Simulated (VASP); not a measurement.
# How long does r²SCAN take for Ga8P8H?

The system is a supercell of composition Ga8P8H with a charge of −1 per cell. A run at the r²SCAN level (17 atoms, 2×2×2 shifted k mesh) took 5.6 min in VASP, with 1 MPI rank on an AMD EPYC (Zen 5). Every run below took under ten minutes.

Cell: 17 atoms, edges of 10.877, 5.438 and 5.438 Å, angles of 90°, 18.92 Å³ per atom. Single points with forces, stress and fields on a grid, computed with VASP 6.6.1. Settings: a 2×2×2 shifted k mesh; no spin polarisation. Each one ran with 1 MPI rank on an AMD EPYC (Zen 5).

| Method | Basis | Largest force (eV/Å) | Wall time |
| --- | --- | --- | --- |
| PBEsol | PAW (Ga_d, H, P), 400 eV | 4.607 | 90 s |
| r²SCAN | PAW (Ga_d, H, P), 440 eV | 4.660 | 5.6 min |

No ratio is drawn from the two times, since the runs differ in settings. The forces show that the atoms are well away from equilibrium. The time of r²SCAN includes a first step with PBE, which took 92 s.

Each step of the r²SCAN run was launched with `mpirun -np 1 vasp_std > vasp.out`.

Each time is the wall time of a single run on a shared host, where other jobs can slow it. The results hold for the settings shown, and need not be converged.
